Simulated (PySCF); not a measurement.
Timings for C3H9O: TPSS and ωB97X

C3H9O (SMILES CC[OH+]C) has 13 atoms, and is taken here with a charge of +1 and with spin multiplicity 1. A run at the ωB97X-D3(BJ)/def2-TZVP level (178 basis functions) took 6.5 s in PySCF, on 1 thread of an Arm Neoverse V2. Every run below took under ten seconds.

Neighbour distances: C–O 1.46 to 1.50 Å, C–C 1.50 Å, O–H 0.97 Å, C–H 1.10 Å. Single points, run with PySCF 2.14.0 (with in-house routines). Settings: density fitting. Each one ran with 1 thread of an Arm Neoverse V2.

Method        Basis                      Energy (hartree)  HOMO–LUMO gap (eV)  Wall time  Notes
TPSS-D3(BJ)   cc-pVDZ (101 functions)    −194.71258        8.08                3.9 s
ωB97X-D3(BJ)  def2-TZVP (178 functions)  −194.90288        15.05               6.5 s      continuum solvent, chloroform

No ratio is drawn from the two times, since the runs differ in settings.

Each time is the wall time of a single run on a host shared with other jobs, which makes it rough. Results belong to these settings; their convergence is not shown here.
